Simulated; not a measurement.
CH6O2Si at 2 levels of theory: results, times and hardware

CH6O2Si has 10 atoms, and is taken here with a charge of +1 and with spin multiplicity 2. A run at the LC-ωPBE/def2-mTZVP level (107 basis functions) took 6.0 s, on 2 threads of an Arm Neoverse V1. Every run below took under a minute.

Neighbour distances include: Si–C 1.91 Å, C–O 1.40 to 1.41 Å, Si–H 1.48 to 1.49 Å, O–H 0.96 Å. Single points, run with an electronic-structure code. Settings: unrestricted. Each run used 2 threads of an Arm Neoverse V1.

Method     Basis                        Energy (hartree)  Wall time  Notes
revPBE-D4  aug-pcseg-2 (326 functions)  −481.27374        20 s       density fitting
LC-ωPBE    def2-mTZVP (107 functions)   −481.11922        6.0 s

No cost ratio is given, since the runs differ in settings.

The LC-ωPBE/def2-mTZVP run was launched with:
    dft run in.yaml --threads 2 --pin off --events-out ev --progress --plain --max-ram 4352MiB

Each time is the wall time of a single run on a shared host, where other jobs can slow it. The program was a development build of December 2026, and later builds may differ in speed. Unless noted, its times include a search for a lower state from other starts. The results hold for the settings shown, and need not be converged.
